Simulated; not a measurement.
C6MoO6: results and run times by method

C6MoO6 has 13 atoms, and is taken here as neutral and with spin multiplicity 3, which need not be its ground state. A run at the MP2/def2-SVP level (199 basis functions) finished in 16 s, on 4 threads of an Arm Neoverse V1, building on an earlier run.

Neighbour distances: Mo–C 2.05 to 2.20 Å, C–O 1.16 to 1.17 Å. Single points, run with an electronic-structure code. Settings: unrestricted; no search from other starts; started from an earlier run. Each one ran with 4 threads of an Arm Neoverse V1.

Method     Basis                      Energy (hartree)  Correlation energy (hartree)  Wall time  Notes
PBE-D4     def2-TZVP (412 functions)  −747.87494        –                             17 s       core potential
r²SCAN-D4  def2-TZVP (412 functions)  −748.24302        –                             38 s       core potential
HF         STO-3G (87 functions)      −4603.33945       –                             8.5 s
BHLYP-D4   def2-TZVP (412 functions)  −748.02548        –                             4.0 min    core potential
PBE0-D4    def2-TZVP (412 functions)  −747.76770        –                             57 s       core potential
ωB97X-V    def2-TZVP (412 functions)  −748.23773        –                             5.5 min    core potential
MP2        def2-SVP (199 functions)   −745.59536        −2.23751                      16 s       12 frozen orbitals; core potential

No ratio to PBE-D4/def2-TZVP is drawn for the higher levels, because of different settings or a start from an earlier run.

The MP2/def2-SVP run was launched with:
    dft run in.yaml --threads 4 --pin off --events-out ev --progress --plain --max-ram 9574MiB

Each time is the wall time of a single run on a shared host, where other jobs can slow it. The program was a development build of December 2026, and later builds may differ in speed. Results belong to these settings; their convergence is not shown here.
